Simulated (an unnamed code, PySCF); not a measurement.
CH8B3N at 2 levels of theory: results, times and hardware

CH8B3N (SMILES BN(B)BC) has 13 atoms, and is taken here as neutral and with spin multiplicity 1. A run at the r²SCAN/def2-QZVPD level (579 basis functions) finished in 11 s in the unnamed code, on 4 threads of an Arm Neoverse V2.

Neighbour distances: B–N 1.43 to 1.45 Å, B–C 1.57 Å, C–H 1.09 Å, B–H 1.17 Å. NMR calculation with field gradients, run with PySCF 2.14.0 (with in-house routines). Settings: pcSseg-1 (125 functions); density fitting; PBE0. Result: mean C shielding 173.3 ppm, mean H shielding 27.45 ppm, HOMO–LUMO gap 7.40 eV.

Neighbour distances: B–N 1.43 to 1.45 Å, B–C 1.57 Å, C–H 1.09 Å, B–H 1.17 Å. Single point with forces, run with the unnamed code. Settings: def2-QZVPD (579 functions). r²SCAN took 11 s on 4 threads of an Arm Neoverse V2. Result: energy −172.23419 hartree, HOMO–LUMO gap 5.65 eV, dipole 0.86 D.

The r²SCAN/def2-QZVPD run was launched with:
    dft run input.yaml --threads 4 --pin off --max-ram 10800MiB --backend cpu --events-out ev --progress --plain --runs-dir out

Times are wall-clock times, each measured once on a host shared with other jobs, which makes it rough. The unnamed code was a development build of December 2026, and later builds may differ in speed. Unless noted, its times include a search for a lower state from other starts. Results belong to these settings; their convergence is not shown here.
